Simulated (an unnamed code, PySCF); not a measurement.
Timings for CH5AsO: PBE, CCSD(T) and more

CH5AsO has 8 atoms, and is taken here as neutral and with spin multiplicity 1. A run at the CCSD(T)/def2-TZVPP level (180 basis functions) took 44 s in the unnamed code, on 4 threads of an Arm Neoverse V1, building on an earlier run.

Neighbour distances: As–O 1.81 Å, C–O 1.42 Å, As–H 1.53 to 1.54 Å, C–H 1.09 to 1.10 Å. Single points, computed with the unnamed code. Settings: no search from other starts. Each one ran with 4 threads of an Arm Neoverse V1.

Method     Basis                       Energy (hartree)  Correlation energy (hartree)  HOMO–LUMO gap (eV)  Wall time  Notes
LDA        def2-TZVP (140 functions)   −2348.01132       –                             4.28                0.60 s     started from an earlier run
PBE-D4     def2-TZVP (140 functions)   −2351.76598       –                             4.43                0.90 s     started from an earlier run
r²SCAN-D4  def2-TZVP (140 functions)   −2352.16427       –                             4.97                1.9 s      started from an earlier run
HF         STO-3G (33 functions)       −2323.42390       –                             17.13               0.15 s
PBE0-D4    def2-TZVP (140 functions)   −2351.83557       –                             6.69                1.4 s      started from an earlier run
ωB97M-V    def2-TZVP (140 functions)   −2352.05554       –                             10.88               3.9 s      started from an earlier run
ωB97X-V    def2-TZVP (140 functions)   −2351.99295       –                             11.16               4.3 s      started from an earlier run
B2PLYP     def2-TZVP (140 functions)   −2351.77086       –                             –                   2.0 s      11 frozen orbitals; started from an earlier run
MP2        def2-TZVP (140 functions)   −2350.54029       −0.67522                      –                   0.95 s     11 frozen orbitals; started from an earlier run
RPA@PBE    def2-TZVP (140 functions)   −2350.89523       −1.07965                      –                   1.9 s      11 frozen orbitals; started from an earlier run
CCSD(T)    def2-TZVPP (180 functions)  −2350.60839       −0.74183                      –                   44 s       11 frozen orbitals; started from an earlier run

No ratio to PBE-D4/def2-TZVP is drawn for the higher levels, because of different settings or a start from an earlier run.

Another geometry was used too. Neighbour distances: As–O 1.78 Å, C–O 1.41 Å, As–H 1.54 Å, C–H 1.09 to 1.10 Å. Single points, run with PySCF 2.14.0. Settings: def2-TZVPP (180 functions); density fitting. Each run used 2 threads of an Intel Xeon Platinum 8175M (Skylake).

Method     Energy (hartree)  Correlation energy (hartree)  HOMO–LUMO gap (eV)  Dipole (D)  Notes
PBE-D4     −2351.77092       –                             5.18                1.25
r²SCAN-D4  −2352.16968       –                             5.78                1.36
ωB97M-V    −2352.06187       –                             11.59               1.35
PBE-QIDH   −2351.49899       –                             –                   –           11 frozen orbitals
MP2        −2350.56096       −0.69023                      –                   –           11 frozen orbitals
CCSD(T)    −2350.61268       −0.74195                      –                   –           11 frozen orbitals

MP2 gives 93 % of the correlation energy of CCSD(T).

The CCSD(T)/def2-TZVPP (unnamed code) run was launched with:
    dft run in.yaml --threads 4 --pin off --events-out ev --progress --plain --max-ram 3916MiB

Times are wall-clock times, each measured once on a shared host, where other jobs can slow it. The times of the unnamed code are those of a development build of December 2026. The results hold for the settings shown, and need not be converged.
